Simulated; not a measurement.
What PBEsol and HSE06 cost for GaN

The system is a periodic cell of composition GaN. A run at the HSE06 level (96 atoms, 1×1×1 k mesh) finished in 48 s, on one NVIDIA GB300 GPU and 8 threads of an Arm Neoverse V2.

Cell: 96 atoms, space group P1, edges of 9.548, 11.025 and 10.371 Å, angles of 90°, 11.37 Å³ per atom. Single points with forces, populations and analysis of states, computed with an electronic-structure code. Settings: a 1×1×1 k mesh; no spin polarisation. Each one ran with one NVIDIA GB300 GPU and 8 threads of an Arm Neoverse V2.

Method  Basis        Gap (eV)  Largest force (eV/Å)  Wall time  Notes
PBEsol  PAW, 420 eV  0.25      36.891                3.7 s      also stress
r²SCAN  PAW, 500 eV  0.54      37.707                6.1 s
HSE06   PAW, 420 eV  1.31      38.201                48 s

No ratio to PBEsol is drawn for r²SCAN or HSE06, since the runs differ in settings. The gap is 1.06 eV wider with HSE06 than with PBEsol. The forces show that the atoms are well away from equilibrium.

The HSE06 run was launched with:
    dft run in.yaml --threads 8 --pin off --max-ram 76000MiB --runs-dir r --events-out ev --progress --plain --backend cuda --devices 0,

Each time is the wall time of a single run on a shared host, where other jobs can slow it. Other jobs may have used the GPU too. The program was a development build of December 2026, and later builds may differ in speed. Gaps are read on the k mesh, which can miss the band edges. The results hold for the settings shown, and need not be converged.
